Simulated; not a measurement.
# Hf31CoO63 at 2 levels of theory: results, times and hardware

The system is a supercell of composition Hf31CoO63 with a charge of −1 per cell. A run at the r²SCAN level (95 atoms, 1×1×1 k mesh) finished in 11 s, on one NVIDIA H100 GPU and 4 threads of an AMD EPYC 7R13 (Zen 3). Every run below took under a minute.

Cell: 95 atoms, edges of 10.589, 11.438 and 10.203 Å, angles of 90°, 90° and 62.4°, 11.53 Å³ per atom. Single points with forces, computed with an electronic-structure code. Settings: a 1×1×1 k mesh; spin-polarised; total moment held. Each run used one NVIDIA H100 GPU and 4 threads of an AMD EPYC 7R13 (Zen 3).

| Method | Basis | Gap (eV) | Largest force (eV/Å) | Net moment (μB) | Wall time | Notes |
| --- | --- | --- | --- | --- | --- | --- |
| PBE | PAW (an earlier set), 420 eV | 1.00 | 0.026 | 2.00 | 5.4 s | started from an earlier run |
| r²SCAN | PAW (an earlier set), 500 eV | 1.59 | – | 2.00 | 11 s |  |

No ratio is drawn from the two times, since the runs differ in settings.

Times are wall-clock times, each measured once on a shared host, where other jobs can slow it. Other jobs may have used the GPU too. The program was a development build of December 2026, and later builds may differ in speed. With spin, its times can include a search for a lower state. Gaps lie between the cell's highest filled and lowest empty level on the k mesh. Some runs may not have reached the lowest state. The results hold for the settings shown, and need not be converged.
